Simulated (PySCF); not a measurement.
# The cost of calculations on C6H12SSi2

C6H12SSi2 (SMILES CC[SiH]([SiH3])c1cccs1) has 21 atoms, and is taken here as neutral and with spin multiplicity 1. An NMR calculation at the B3LYP/pcSseg-1 level (234 basis functions) took 55 s in PySCF, on 1 thread of an Arm Neoverse V2. Every run below took under a minute.

Neighbour distances include: Si–Si 2.35 Å, C–S 1.71 to 1.73 Å, Si–C 1.87 to 1.89 Å, C–C 1.37 to 1.53 Å. NMR calculations, run with PySCF 2.14.0 (with in-house routines). Settings: pcSseg-1 (234 functions); density fitting. Each run used 1 thread of an Arm Neoverse V2.
- B3LYP: 55 s; mean C shielding 82.4 ppm, mean H shielding 27.91 ppm, HOMO–LUMO gap 5.58 eV
- PBE0 (continuum solvent, dimethylsulfoxide): 58 s; mean C shielding 88.1 ppm, mean H shielding 27.65 ppm, HOMO–LUMO gap 5.96 eV

No ratio is drawn from the two times, since the runs differ in settings.

Times are wall-clock times, each measured once on a shared host, where other jobs can slow it. The results hold for the settings shown, and need not be converged.
